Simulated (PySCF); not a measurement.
# How long does M06-2X take for C4H11N2?

C4H11N2 (SMILES NC1CC[NH2+]C1) has 17 atoms, and is taken here with a charge of +1 and with spin multiplicity 1. A run at the M06-2X/ma-def2-SVP level (163 basis functions) finished in 14 s in PySCF, on 1 thread of an Intel Xeon 6975P-C (Granite Rapids). Every run below took under a minute.

Neighbour distances: C–N 1.46 to 1.50 Å, C–C 1.53 to 1.54 Å, N–H 1.02 to 1.04 Å, C–H 1.10 Å. Single points, computed with PySCF 2.14.0 (with in-house routines). Settings: density fitting. Each run used 1 thread of an Intel Xeon 6975P-C (Granite Rapids).
- HF (6-31G, 76 functions): 0.52 s; energy −266.44643 hartree, HOMO–LUMO gap 16.05 eV
- M06-2X (ma-def2-SVP, 163 functions; continuum solvent, water): 14 s; energy −268.08689 hartree, HOMO–LUMO gap 9.58 eV

No cost ratio is given, since the runs differ in settings.

Times are wall-clock times, each measured once on a host shared with other jobs, which makes it rough. The results hold for the settings shown, and need not be converged.
